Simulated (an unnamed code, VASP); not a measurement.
# What PBE and G₀W₀@PBE cost for BaCaTe2

The system is a crystal of composition BaCaTe2. A run at the G₀W₀@PBE level (4 atoms, 4×4×4 k mesh) needed 23 min in the unnamed code, on 2 threads of an Arm Neoverse V1.

Cell: 4 atoms, space group R-3m, edges of 8.248 Å, angles of 33.5°, 37.96 Å³ per atom. Single points, run with the unnamed code. Settings: no spin polarisation.

| Method | Basis | k mesh | Gap (eV) | Pressure (GPa) | Largest force (eV/Å) | Wall time | Hardware | Notes |
| --- | --- | --- | --- | --- | --- | --- | --- | --- |
| PBE | PAW, 420 eV | 6×6×6 | 1.49 | 0.1 | 0.006 | 11 s | 2 threads, Arm Neoverse N1 | also forces, stress and bands on a path |
| PBEsol | PAW, 420 eV | 4×4×4 | 1.40 | −1.5 | 0.024 | 1.6 s | 4 threads, Arm Neoverse V1 | also forces and stress |
| r²SCAN | PAW, 500 eV | 6×6×6 | 1.85 | 0.0 | 0.001 | 19 s | 2 threads, Arm Neoverse N1 | also forces and stress |
| HSE06 | PAW, 420 eV | 4×4×4 | 2.20 | −0.1 | 0.028 | 44 s | 4 threads, Arm Neoverse V1 | also forces and stress |
| G₀W₀@PBE | PAW, 420 eV | 4×4×4 | 2.60 | – | – | 23 min | 2 threads, Arm Neoverse V1 | 571 empty bands; screening to 140 eV; contour deformation |

At the same numerical settings on the same kind of machine, HSE06 took about 28 times as long as PBEsol. No ratio to PBEsol is drawn for r²SCAN or G₀W₀@PBE, since the runs differ in hardware and settings. From PBEsol to HSE06 the gap goes from 1.40 to 2.20 eV. The 2.60 eV of G₀W₀@PBE is a quasiparticle gap; its starting point has 1.48 eV.

The cell is the same as above. Single points, run with VASP 6.6.1. Settings: a 4×4×4 k mesh; no spin polarisation.

| Method | Basis | Gap (eV) | Pressure (GPa) | Largest force (eV/Å) | Notes |
| --- | --- | --- | --- | --- | --- |
| PBE | PAW (Ba_sv, Ca_sv, Te), 520 eV | 1.43 | 0.4 | 0.037 | also forces and stress |
| r²SCAN | PAW (Ba_sv, Ca_sv, Te), 550 eV | 1.80 | 0.3 | 0.037 | also forces and stress |
| G₀W₀@PBE | PAW (Ba_sv_GW, Ca_sv_GW, Te_GW), 500 eV | 2.51 | – | – | 262 bands; screening to 80 eV; PRECFOCK = Fast |

The 2.51 eV of G₀W₀@PBE is a quasiparticle gap; its starting point has 1.48 eV.

The G₀W₀@PBE (unnamed code) run was launched with `dft run input.yaml --threads 2 --pin off --max-ram 3686MiB --backend cpu --events-out ev --progress --plain --runs-dir out`.

Times are wall-clock times, each measured once on a host shared with other jobs, which makes it rough. The unnamed code was a development build of December 2026, and later builds may differ in speed. Gaps are read on the k mesh, which can miss the band edges. Results belong to these settings; their convergence is not shown here.
